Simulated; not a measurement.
# What PBE and CCSD(T) cost for SnSiH7Cl

SnSiH7Cl has 10 atoms, and is taken here as neutral and with spin multiplicity 1. A run at the CCSD(T)/def2-TZVPP level (232 basis functions) needed 2.3 min, on 4 threads of an Intel Xeon at 2.5 GHz.

Neighbour distances: Sn–Cl 2.82 Å, Sn–Si 2.85 Å, Sn–H 1.69 to 2.04 Å, Si–H 1.48 to 1.76 Å. The geometry comes from a search for a transition state. Single points, run with an electronic-structure code. Settings: core potential. Each one ran with 4 threads of an Intel Xeon at 2.5 GHz.

| Method | Basis | Energy (hartree) | Correlation energy (hartree) | HOMO–LUMO gap (eV) | Wall time | Notes |
| --- | --- | --- | --- | --- | --- | --- |
| BLYP-D4 | def2-TZVPP (232 functions) | −968.08381 | – | – | 4.3 s |  |
| PBE-D4 | def2-TZVPP (232 functions) | −967.79808 | – | – | 3.7 s |  |
| B97M-V | def2-TZVPP (232 functions) | −967.95836 | – | – | 13 s |  |
| r²SCAN-D4 | def2-TZVPP (232 functions) | −968.16816 | – | – | 6.5 s |  |
| B3LYP-D4 | def2-TZVPP (232 functions) | −968.27643 | – | – | 6.0 s |  |
| PBE0-D4 | def2-TZVPP (232 functions) | −967.87543 | – | 5.05 | 6.5 s |  |
| ωB97M-V | def2-TZVPP (232 functions) | −968.01701 | – | – | 13 s |  |
| PBE-QIDH | def2-TZVPP (232 functions) | −967.49992 | – | – | 10 s | 14 frozen orbitals |
| MP2 | def2-QZVPP (432 functions) | −966.74763 | −0.94339 | – | 34 s | 14 frozen orbitals |
| RPA@PBE | def2-TZVPP (232 functions) | −966.89456 | −1.17635 | – | 9.1 s | 14 frozen orbitals |
| CCSD(T) | def2-TZVPP (232 functions) | −966.55405 | −0.77479 | – | 2.3 min | 14 frozen orbitals |

On like hardware and at like settings, PBE-QIDH/def2-TZVPP took about 2.7 times as long as PBE-D4/def2-TZVPP, RPA@PBE/def2-TZVPP about 2.4 times and CCSD(T)/def2-TZVPP about 37 times. No ratio to PBE-D4/def2-TZVPP is drawn for MP2/def2-QZVPP, since the runs differ in settings.

The CCSD(T)/def2-TZVPP run was launched with `dft run in.yaml --threads 4 --pin off --events-out ev --progress --plain --max-ram 9574MiB`.

Each time is the wall time of a single run on a host shared with other jobs, which makes it rough. The times of the program are those of a development build of December 2026. Unless noted, its times include a search for a lower state from other starts. Results belong to these settings; their convergence is not shown here.
